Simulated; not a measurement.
# How long does CCSD(T) take for BGeSiH2O?

BGeSiH2O (SMILES O=B[SiH]=[GeH-]) has 6 atoms, and is taken here with a charge of −1 and with spin multiplicity 1. A run at the CCSD(T)/def2-SVPD level (121 basis functions) took 8.4 s, on 2 threads of an Intel Xeon 6975P-C (Granite Rapids). Every run below took under ten seconds.

Neighbour distances include: Ge–Si 2.27 Å, B–Si 1.97 Å, B–O 1.23 Å, Ge–H 1.61 Å. Single points, run with an electronic-structure code. Each run used 2 threads of an Intel Xeon 6975P-C (Granite Rapids).

| Method | Basis | Energy (hartree) | Correlation energy (hartree) | HOMO–LUMO gap (eV) | Wall time | Notes |
| --- | --- | --- | --- | --- | --- | --- |
| PBE0 | def2-TZVPD (192 functions) | −2467.40526 | – | 3.48 | 3.9 s | also forces |
| MP2 | def2-TZVPPD (213 functions) | −2465.81102 | −0.69975 | – | 3.9 s | 16 frozen orbitals |
| CCSD(T) | def2-SVPD (121 functions) | −2465.28988 | −0.65620 | – | 8.4 s | 16 frozen orbitals |

No ratio to PBE0/def2-TZVPD is drawn for MP2/def2-TZVPPD or CCSD(T)/def2-SVPD, since the runs differ in settings.

Another geometry was used too. Neighbour distances include: Ge–Si 2.23 Å, B–Si 1.88 Å, B–O 1.21 Å, Ge–H 1.68 Å. Single point, run with an electronic-structure code. Settings: def2-SVPD (121 functions); no search from other starts. r²SCAN-D4 took 1.1 s on 2 threads of an Intel Xeon 6975P-C (Granite Rapids). Result: energy −2467.34810 hartree, HOMO–LUMO gap 2.43 eV.

The CCSD(T)/def2-SVPD run was launched with `dft run input.yaml --threads 2 --pin off --max-ram 4350MiB --events-out events.jsonl --progress --plain --runs-dir runs`.

Each time is the wall time of a single run on a shared host, where other jobs can slow it. The program was a development build of December 2026, and later builds may differ in speed. Unless noted, its times include a search for a lower state from other starts. The results hold for the settings shown, and need not be converged.
